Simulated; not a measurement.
# What HF and r²SCAN cost for CH3AlGaSi

CH3AlGaSi has 7 atoms, and is taken here as neutral and with spin multiplicity 2. A run at the r²SCAN-D4/def2-SVP level (97 basis functions) took 5.4 s, on 2 threads of an Intel Xeon Platinum 8375C (Ice Lake). Every run below took under a minute.

Neighbour distances include: Ga–C 2.15 Å, Al–Si 2.44 Å, Si–C 1.87 Å, Al–C 2.03 Å. Single points, computed with an electronic-structure code. Settings: unrestricted. Each one ran with 2 threads of an Intel Xeon Platinum 8375C (Ice Lake).

| Method | Basis | Energy (hartree) | Wall time | Notes |
| --- | --- | --- | --- | --- |
| r²SCAN-D4 | def2-SVP (97 functions) | −2496.07312 | 5.4 s | no search from other starts |
| HF | STO-3G (44 functions) | −2464.61759 | 9.9 s |  |

No ratio is drawn from the two times, since the runs differ in settings. ⟨S²⟩ of the unrestricted determinant reaches 1.77, against 0.75 for a pure spin state.

The r²SCAN-D4/def2-SVP run was launched with `dft run input.yaml --threads 2 --pin off --max-ram 4350MiB --events-out events.jsonl --progress --plain --runs-dir runs`.

Times are wall-clock times, each measured once on a shared host, where other jobs can slow it. The program was a development build of December 2026, and later builds may differ in speed. Unless noted, its times include a search for a lower state from other starts. Results belong to these settings; their convergence is not shown here.
